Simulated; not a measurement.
# How long does CCSD(T) take for C3H6B2N2?

C3H6B2N2 (SMILES Bc1cnn(B)c1) has 13 atoms, and is taken here as neutral and with spin multiplicity 1. A run at the CCSD(T)/def2-SVP level (128 basis functions) needed 57 s, on 2 threads of an AMD EPYC (Zen 3). Every run below took under a minute.

Neighbour distances include: N–N 1.39 Å, C–N 1.31 to 1.37 Å, C–C 1.38 to 1.45 Å, B–N 1.43 Å. Single points, computed with an electronic-structure code. Each run used 2 threads of an AMD EPYC (Zen 3).

| Method | Basis | Energy (hartree) | Correlation energy (hartree) | Wall time | Notes |
| --- | --- | --- | --- | --- | --- |
| MP2 | def2-TZVPP (301 functions) | −276.51370 | −1.06453 | 27 s | 7 frozen orbitals |
| CCSD(T) | def2-SVP (128 functions) | −276.10166 | −0.95960 | 57 s | 7 frozen orbitals |

No cost ratio is given, since the runs differ in settings.

Another geometry was used too. Neighbour distances include: N–N 1.36 Å, C–N 1.30 to 1.37 Å, C–C 1.38 to 1.44 Å, B–N 1.42 Å. Single point, run with an electronic-structure code. Settings: def2-SVP (128 functions); no search from other starts. r²SCAN-D4 took 6.0 s on 2 threads of an AMD EPYC (Zen 3). Result: energy −276.73465 hartree, HOMO–LUMO gap 4.07 eV.

The CCSD(T)/def2-SVP run was launched with `dft run input.yaml --threads 2 --pin off --max-ram 5220MiB --events-out events.jsonl --progress --plain --runs-dir runs`.

Each time is the wall time of a single run on a shared host, where other jobs can slow it. The times of the program are those of a development build of December 2026. Unless noted, its times include a search for a lower state from other starts. Results belong to these settings; their convergence is not shown here.
